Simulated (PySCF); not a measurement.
# Timings for C7H8P2: ωB97X-D and PBE0

C7H8P2 (SMILES C=Cc1ccpc(C)p1) has 17 atoms, and is taken here as neutral and with spin multiplicity 1. An NMR calculation at the PBE0/pcSseg-1 level (207 basis functions) took 40 s in PySCF, on 1 thread of an Arm Neoverse V1. Every run below took under a minute.

Neighbour distances: C–P 1.74 to 1.75 Å, C–C 1.34 to 1.51 Å, C–H 1.09 to 1.10 Å. NMR calculations, computed with PySCF 2.14.0 (with in-house routines). Settings: pcSseg-1 (207 functions); density fitting. Hardware for each run: 1 thread of an Arm Neoverse V1.

| Method | Mean C shielding (ppm) | Mean H shielding (ppm) | HOMO–LUMO gap (eV) | Wall time | Notes |
| --- | --- | --- | --- | --- | --- |
| PBE0 | 44.5 | 25.35 | 4.36 | 40 s | continuum solvent, benzene |
| ωB97X-D | 43.2 | 25.57 | 7.56 | 51 s |  |

No cost ratio is given, since the runs differ in settings.

Times are wall-clock times, each measured once on a host shared with other jobs, which makes it rough. Results belong to these settings; their convergence is not shown here.
